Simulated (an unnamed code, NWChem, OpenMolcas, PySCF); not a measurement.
# C2H5BO at 13 levels of theory: results, times and hardware

C2H5BO has 9 atoms, and is taken here with a charge of +1 and with spin multiplicity 2. A run at the CCSD(T)/def2-SVP level (81 basis functions) took 70 s in the unnamed code, on 1 thread of an Arm Neoverse V2.

Neighbour distances include: C–O 1.45 Å, B–O 1.36 Å, C–C 1.53 Å, B–C 1.58 Å. Single points, run with the unnamed code. Settings: def2-SVP (81 functions); unrestricted. Hardware for each run: 1 thread of an Arm Neoverse V2.

| Method | Energy (hartree) | Correlation energy (hartree) | Wall time | Notes |
| --- | --- | --- | --- | --- |
| PBE | −178.55122 | – | 9.9 s |  |
| SVWN5 | −177.21843 | – | 5.4 s |  |
| r²SCAN | −178.67007 | – | 20 s |  |
| HF | −177.68788 | – | 5.7 s |  |
| B3LYP | −178.77801 | – | 16 s |  |
| HSE06 | −178.55240 | – | 18 s |  |
| ωB97M-V | −178.68599 | – | 2.1 min |  |
| PBE-QIDH | −178.48031 | – | 17 s | 4 frozen orbitals |
| MP2 | −178.20714 | −0.51925 | 5.4 s | 4 frozen orbitals |
| RPA@PBE | −178.52071 | −0.87764 | 24 s | 4 frozen orbitals |
| CCSD(T) | −178.26687 | −0.57899 | 70 s | 4 frozen orbitals |

No ratio to PBE is drawn for the higher levels, because of different settings or searches for a lower state. MP2 gives 90 % of the correlation energy of CCSD(T).

The geometry is the same as above. Single points, run with PySCF 2.14.0. Settings: def2-SVP (81 functions); unrestricted. Each one ran with 1 thread of an Arm Neoverse V2.

| Method | Energy (hartree) | Notes |
| --- | --- | --- |
| r²SCAN | −178.67007 |  |
| B3LYP | −178.77801 |  |
| B2PLYP | −178.58156 | 4 frozen orbitals |

The geometry is the same as above. Single points, run with OpenMolcas 26.06. Settings: def2-SVP (81 functions). Hardware for each run: 1 thread of an Intel Xeon 6975P-C (Granite Rapids).

| Method | Energy (hartree) | Notes |
| --- | --- | --- |
| PBE | −178.55122 | unrestricted |
| r²SCAN | −178.67007 | unrestricted |
| HF | −177.68788 | unrestricted |
| PBE0 | −178.56199 | unrestricted |
| CCSD(T) | −178.26689 | 4 frozen orbitals; restricted open-shell |

The geometry is the same as above. Single points, computed with NWChem 7.3.0. Settings: def2-SVP (81 functions); unrestricted.

| Method | Energy (hartree) | Correlation energy (hartree) | Hardware | Notes |
| --- | --- | --- | --- | --- |
| PBE | −178.55122 | – | 1 thread, Intel Xeon Platinum 8488C (Sapphire Rapids) |  |
| HF | −177.68788 | – | 1 thread, Intel Xeon 6975P-C (Granite Rapids) |  |
| B3LYP | −178.77801 | – | 1 thread, Intel Xeon Platinum 8488C (Sapphire Rapids) |  |
| MP2 | −178.20714 | −0.51925 | 1 thread, Intel Xeon 6975P-C (Granite Rapids) | 4 frozen orbitals |

The CCSD(T) (unnamed code) run was launched with `dft run input.yaml --threads 1 --pin off --max-ram 3480MiB --events-out events.jsonl --progress --plain --runs-dir runs`.

Each time is the wall time of a single run on a host shared with other jobs, which makes it rough. The unnamed code was a development build of December 2026, and later builds may differ in speed. Unless noted, its times include a search for a lower state from other starts. The results hold for the settings shown, and need not be converged.
